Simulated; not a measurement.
# KHf3: results and run times by method

The system is a crystal of composition KHf3. A relaxation of cell and atoms at the r²SCAN level (4 atoms, 4×4×4 k mesh) needed 34 s, on 1 thread of an Arm Neoverse V1. Every run below took under five minutes.

Starting cell: 4 atoms, space group Fm-3m, edges of 5.360 Å, angles of 60°, 27.23 Å³ per atom. Relaxations of cell and atoms, run with an electronic-structure code. Settings: no spin polarisation. Each one ran with 1 thread of an Arm Neoverse V1.
- PBE (plane waves to 420 eV with PAW; 10×10×10 mesh; also fields on a grid): 1.7 min; relaxed volume 25.17 Å³/atom, no gap
- r²SCAN (plane waves to 500 eV with PAW; 4×4×4 mesh): 34 s; relaxed volume 25.20 Å³/atom, no gap

No cost ratio is given, since the runs differ in settings.

The r²SCAN run was launched with `dft run input.yaml --threads 1 --pin off --max-ram 2560MiB --backend cpu --events-out ev --progress --plain --runs-dir out`.

Times are wall-clock times, each measured once on a shared host, where other jobs can slow it. The program was a development build of December 2026, and later builds may differ in speed. Results belong to these settings; their convergence is not shown here.
